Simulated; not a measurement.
# The cost of calculations on GeSiHF2

GeSiHF2 (SMILES F[SiH]=[Ge-][F]) has 5 atoms, and is taken here with a charge of −1 and with spin multiplicity 1. A run at the CCSD(T)/def2-SVPD level (116 basis functions) finished in 7.2 s, on 2 threads of an Intel Xeon 6975P-C (Granite Rapids).

Neighbour distances: Ge–Si 2.27 Å, Ge–F 1.85 Å, Si–F 1.69 Å, Si–H 1.51 Å. Single points, computed with an electronic-structure code. Hardware for each run: 2 threads of an Intel Xeon 6975P-C (Granite Rapids).

| Method | Basis | Energy (hartree) | Correlation energy (hartree) | Wall time | Notes |
| --- | --- | --- | --- | --- | --- |
| MP2 | def2-TZVPPD (199 functions) | −2564.81364 | −0.87691 | 3.6 s | 16 frozen orbitals |
| CCSD(T) | def2-SVPD (116 functions) | −2564.09355 | −0.76539 | 7.2 s | 16 frozen orbitals |

No ratio is drawn from the two times, since the runs differ in settings.

Another geometry was used too. Neighbour distances: Ge–Si 2.21 Å, Ge–F 2.01 Å, Si–F 1.69 Å, Si–H 1.51 Å. Single point, run with an electronic-structure code. Settings: def2-SVPD (116 functions); no search from other starts. r²SCAN-D4 took 0.96 s on 2 threads of an Intel Xeon 6975P-C (Granite Rapids). Result: energy −2566.28038 hartree, HOMO–LUMO gap 2.34 eV.

The highest filled level lies above zero in at least one run, where the extra charge is then held only by the finite basis.

The CCSD(T)/def2-SVPD run was launched with `dft run input.yaml --threads 2 --pin off --max-ram 4350MiB --events-out events.jsonl --progress --plain --runs-dir runs`.

Each time is the wall time of a single run on a shared host, where other jobs can slow it. The times of the program are those of a development build of December 2026. Unless noted, its times include a search for a lower state from other starts. The results hold for the settings shown, and need not be converged.
